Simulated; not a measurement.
# What PBEsol and HSE06 cost for CaMgO2

The system is a periodic cell of composition CaMgO2. A run at the HSE06 level (64 atoms, 1×1×1 shifted k mesh) needed 18 s, on one NVIDIA H100 GPU and 4 threads of an AMD EPYC 7R13 (Zen 3). Every run below took under a minute.

Cell: 64 atoms, space group Cm, edges of 9.064 Å, angles of 90°, 11.64 Å³ per atom. Single point with forces, populations, fields on a grid and analysis of states, run with an electronic-structure code. Settings: plane waves to 420 eV with PAW; a 1×1×1 shifted k mesh; no spin polarisation; symmetry off. HSE06 took 18 s on one NVIDIA H100 GPU and 4 threads of an AMD EPYC 7R13 (Zen 3). Result: gap 6.70 eV, largest force 0.143 eV/Å.

Starting cell: 64 atoms, space group P1, edges of 8.982 Å, angles of 90°, 11.32 Å³ per atom. Relaxation of the atoms and part of the cell, computed with an electronic-structure code. Further output: populations. Settings: plane waves to 420 eV with PAW; a 1×1×1 shifted k mesh; no spin polarisation; symmetry off. PBEsol took 9.7 s on one NVIDIA H100 GPU and 4 threads of an AMD EPYC 7R13 (Zen 3). Result: relaxed volume 11.64 Å³/atom, gap 4.89 eV.

The HSE06 run was launched with `dft run in.yaml --threads 4 --pin off --max-ram 42750MiB --runs-dir r --events-out ev --progress --plain --backend cuda --devices 0, --max-vram 37GiB`.

Each time is the wall time of a single run on a host shared with other jobs, which makes it rough. Other jobs may have used the GPU too. The program was a development build of December 2026, and later builds may differ in speed. Gaps are read on the k mesh, which can miss the band edges. The 1×1×1 mesh is coarse, and a denser one would cost more. Results belong to these settings; their convergence is not shown here.
